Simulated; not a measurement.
What r²SCAN and PBE0 cost for Sn2GeH6

Sn2GeH6 (SMILES [GeH3][SnH2][SnH]) has 9 atoms, and is taken here as neutral and with spin multiplicity 3, which need not be its ground state. A run at the PBE0/def2-TZVPD level (220 basis functions) took 11 s, on 2 threads of an Intel Xeon 6975P-C (Granite Rapids). Every run below took under a minute.

Neighbour distances: Sn–Sn 2.86 Å, Sn–Ge 2.62 Å, Sn–H 1.72 to 1.78 Å, Ge–H 1.54 Å. Single point, computed with an electronic-structure code. Settings: def2-TZVPD (220 functions); unrestricted; core potential. PBE0 took 11 s on 2 threads of an Intel Xeon 6975P-C (Granite Rapids). Result: energy −2508.89496 hartree.

Another geometry was used too. Neighbour distances: Sn–Sn 2.82 Å, Sn–Ge 2.59 Å, Sn–H 1.70 to 1.80 Å, Ge–H 1.50 Å. Single point, computed with an electronic-structure code. Settings: def2-SVP (114 functions); unrestricted; no search from other starts; core potential. r²SCAN-D4 took 2.5 s on 2 threads of an Intel Xeon 6975P-C (Granite Rapids). Result: energy −2509.01593 hartree.

The PBE0/def2-TZVPD run was launched with:
    dft run input.yaml --threads 2 --pin off --max-ram 4350MiB --events-out events.jsonl --progress --plain --runs-dir runs

Each time is the wall time of a single run on a host shared with other jobs, which makes it rough. The program was a development build of December 2026, and later builds may differ in speed. Unless noted, its times include a search for a lower state from other starts. The results hold for the settings shown, and need not be converged.
